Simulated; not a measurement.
# What BLYP and CCSD(T) cost for C4H12N2OW

C4H12N2OW has 20 atoms, and is taken here as neutral and with spin multiplicity 1. A run at the CCSD(T)/def2-TZVPP level (441 basis functions) finished in 49 s, on one NVIDIA H100 GPU and 4 threads of an AMD EPYC 7R13 (Zen 3).

Neighbour distances include: W–O 1.72 Å, W–N 1.76 to 1.94 Å, W–C 2.13 to 2.94 Å, C–N 1.42 to 1.45 Å. Single points, computed with an electronic-structure code. Settings: core potential. Each run used one NVIDIA H100 GPU and 4 threads of an AMD EPYC 7R13 (Zen 3).

| Method | Basis | Energy (hartree) | Correlation energy (hartree) | HOMO–LUMO gap (eV) | Dipole (D) | Wall time | Notes |
| --- | --- | --- | --- | --- | --- | --- | --- |
| BLYP-D4 | def2-TZVPP (441 functions) | −411.63271 | – | 3.94 | – | 5.5 s |  |
| revPBE-D4 | def2-TZVPP (441 functions) | −411.75913 | – | 3.96 | – | 6.5 s |  |
| B97M-V | def2-TZVPP (441 functions) | −411.69280 | – | 4.43 | – | 8.5 s |  |
| r²SCAN-D4 | def2-TZVPP (441 functions) | −411.58251 | – | 4.30 | 3.24 | 7.0 s | also forces |
| HSE06-D4 | def2-TZVPP (441 functions) | −411.30374 | – | 5.24 | – | 4.1 s |  |
| LC-ωPBE | def2-TZVPP (441 functions) | −411.51769 | – | 10.82 | – | 7.0 s |  |
| PBE0-D4 | def2-TZVPP (441 functions) | −411.32387 | – | 6.01 | – | 4.8 s |  |
| B2PLYP | def2-TZVPP (441 functions) | −411.33527 | – | – | – | 8.5 s | 7 frozen orbitals |
| MP2 | def2-QZVPP (840 functions) | −410.86988 | −2.04568 | – | – | 12 s | 7 frozen orbitals |
| RPA@PBE | def2-TZVPP (441 functions) | −411.58856 | −2.89203 | – | – | 8.5 s | 7 frozen orbitals |
| CCSD(T) | def2-TZVPP (441 functions) | −410.78902 | −1.98203 | – | – | 49 s | 7 frozen orbitals |

No ratio to BLYP-D4/def2-TZVPP is drawn for the higher levels, because of different settings or a GPU on a shared host.

The CCSD(T)/def2-TZVPP run was launched with `dft run in.yaml --threads 4 --pin off --events-out ev --progress --plain --max-ram 66560MiB --backend cuda --devices 0, --max-vram 37GiB`.

Each time is the wall time of a single run on a shared host, where other jobs can slow it. Other jobs may have used the GPU too. The times of the program are those of a development build of December 2026. Unless noted, its times include a search for a lower state from other starts. Results belong to these settings; their convergence is not shown here.
